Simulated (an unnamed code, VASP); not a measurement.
# How long does r²SCAN take for Ba2YZrO6?

The system is a periodic cell of composition Ba2YZrO6. A run at the r²SCAN level (10 atoms, 4×4×4 k mesh) finished in 6.6 s in the unnamed code, on 1 thread of an Intel Xeon 6975P-C (Granite Rapids).

Starting cell: 10 atoms, edges of 5.967, 5.967 and 5.977 Å, angles of 60.1°, 60.1° and 90°, 15.07 Å³ per atom. Relaxation of cell and atoms, run with VASP 6.6.1. Settings: plane waves to 600 eV with PAW (Ba_sv, O, Y_sv, Zr_sv); a 6×6×6 k mesh; no spin polarisation; LDA+U (U = 5.37 eV on Y). Result: relaxed volume 15.88 Å³/atom, no gap.

Another cell: 10 atoms, space group Fm-3m, edges of 5.906 Å, angles of 60°, 14.57 Å³ per atom. Single point with forces and stress, run with the unnamed code. Settings: plane waves to 500 eV with PAW; a 4×4×4 k mesh; no spin polarisation. r²SCAN took 6.6 s on 1 thread of an Intel Xeon 6975P-C (Granite Rapids). Result: no gap, pressure 17.8 GPa, largest force 3.631 eV/Å.

The forces show that the atoms are well away from equilibrium.

The r²SCAN run was launched with `dft run input.yaml --threads 1 --pin off --max-ram 2560MiB --backend cpu --events-out ev --progress --plain --runs-dir out`.

Times are wall-clock times, each measured once on a host shared with other jobs, which makes it rough. The unnamed code was a development build of December 2026, and later builds may differ in speed. The results hold for the settings shown, and need not be converged.
